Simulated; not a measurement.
# SiNH4Te at 6 levels of theory: results, times and hardware

SiNH4Te has 7 atoms, and is taken here with a charge of +1 and with spin multiplicity 1. A run at the CCSD(T)/def2-TZVPP level (179 basis functions) finished in 51 s, on 2 threads of an Arm Neoverse V2. Every run below took under a minute.

Neighbour distances include: Si–Te 2.43 Å, N–Te 2.19 Å, Si–N 1.83 Å, Si–H 1.47 Å. Single points, run with an electronic-structure code. Settings: def2-TZVPP (179 functions); core potential. Hardware for each run: 2 threads of an Arm Neoverse V2.

| Method | Energy (hartree) | Correlation energy (hartree) | HOMO–LUMO gap (eV) | Wall time | Notes |
| --- | --- | --- | --- | --- | --- |
| PBE-D4 | −614.24066 | – | – | 1.8 s |  |
| r²SCAN-D4 | −614.50560 | – | – | 3.2 s |  |
| B3LYP-D4 | −614.57878 | – | – | 2.1 s |  |
| PBE0-D4 | −614.28743 | – | 4.04 | 2.4 s |  |
| ωB97M-V | −614.38276 | – | – | 8.0 s |  |
| CCSD(T) | −613.32454 | −0.80672 | – | 51 s | 10 frozen orbitals |

At the same numerical settings on the same kind of machine, r²SCAN-D4 took about 1.8 times as long as PBE-D4, ωB97M-V about 4.5 times and CCSD(T) about 28 times.

The CCSD(T) run was launched with `dft run in.yaml --threads 2 --pin off --events-out ev --progress --plain --max-ram 4352MiB`.

Each time is the wall time of a single run on a host shared with other jobs, which makes it rough. The times of the program are those of a development build of December 2026. Unless noted, its times include a search for a lower state from other starts. The results hold for the settings shown, and need not be converged.
